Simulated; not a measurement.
# C5H7NOSi at 3 levels of theory: results, times and hardware

C5H7NOSi (SMILES NC1=C[SiH2]C=C1C=O) has 15 atoms, and is taken here as neutral and with spin multiplicity 1. A run at the CCSD(T)/def2-SVP level (151 basis functions) needed 81 s, on 2 threads of an Arm Neoverse V2.

Neighbour distances include: Si–C 1.84 to 1.90 Å, C–O 1.23 Å, C–N 1.36 Å, C–C 1.37 to 1.51 Å. Single points, computed with an electronic-structure code. Each run used 2 threads of an Arm Neoverse V2.

| Method | Basis | Energy (hartree) | Correlation energy (hartree) | Wall time | Notes |
| --- | --- | --- | --- | --- | --- |
| MP2 | def2-TZVPP (357 functions) | −613.09881 | −1.34107 | 25 s | 12 frozen orbitals |
| CCSD(T) | def2-SVP (151 functions) | −612.48031 | −1.19195 | 81 s | 12 frozen orbitals |

No ratio is drawn from the two times, since the runs differ in settings.

Another geometry was used too. Neighbour distances include: Si–C 1.85 to 1.90 Å, C–O 1.21 Å, C–N 1.36 Å, C–C 1.35 to 1.48 Å. Single point, computed with an electronic-structure code. Settings: def2-SVP (151 functions); no search from other starts. r²SCAN-D4 took 4.8 s on 2 threads of an Arm Neoverse V2. Result: energy −613.64303 hartree, HOMO–LUMO gap 1.88 eV.

The CCSD(T)/def2-SVP run was launched with `dft run input.yaml --threads 2 --pin off --max-ram 5220MiB --events-out events.jsonl --progress --plain --runs-dir runs`.

Each time is the wall time of a single run on a shared host, where other jobs can slow it. The program was a development build of December 2026, and later builds may differ in speed. Unless noted, its times include a search for a lower state from other starts. The results hold for the settings shown, and need not be converged.
